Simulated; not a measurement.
# Timings for AuCu: PBE, B3LYP and more

The system is a crystal of composition AuCu. A relaxation of cell and atoms at the B3LYP level (2 atoms, 6×6×6 k mesh) took 73 s, on one NVIDIA H100 GPU and 2 threads of an AMD EPYC 7R13 (Zen 3). Every run below took under five minutes.

Starting cell: 2 atoms, space group R-3m, edges of 4.571 Å, angles of 36.8°, 15.35 Å³ per atom. Relaxations of cell and atoms, run with an electronic-structure code. Settings: no spin polarisation.

| Method | Basis | k mesh | Relaxed volume (Å³/atom) | Gap (eV) | Wall time | Hardware | Notes |
| --- | --- | --- | --- | --- | --- | --- | --- |
| PBE | PAW, 420 eV | 11×11×11 | 15.28 | none | 24 s | 2 threads, Arm Neoverse V1 |  |
| r²SCAN | PAW, 500 eV | 6×6×6 | 14.94 | none | 22 s | 1 thread, virtual AMD Turin (Zen 5) |  |
| HF | PAW, 420 eV | 6×6×6 | 18.01 | none | 2.9 min | 1 × NVIDIA H100 + 2 threads, AMD EPYC 7R13 (Zen 3) |  |
| B3LYP | PAW, 420 eV | 6×6×6 | 16.16 | none | 73 s | 1 × NVIDIA H100 + 2 threads, AMD EPYC 7R13 (Zen 3) |  |
| HSE06 | PAW, 420 eV | 6×6×6 | 15.17 | none | 2.3 min | 2 threads, Arm Neoverse V1 | also fields on a grid |
| PBE0 | PAW, 420 eV | 6×6×6 | 15.17 | none | 2.5 min | 1 × NVIDIA H100 + 2 threads, AMD EPYC 7R13 (Zen 3) | also fields on a grid |

No ratio to PBE is drawn for the higher levels, since the runs differ in hardware or settings.

The HSE06 run was launched with `dft run input.yaml --threads 2 --pin off --max-ram 5632MiB --backend cpu --events-out ev --progress --plain --runs-dir out`.

Each time is the wall time of a single run on a host shared with other jobs, which makes it rough. Other jobs may have used the GPU too. The times of the program are those of a development build of December 2026. Results belong to these settings; their convergence is not shown here.
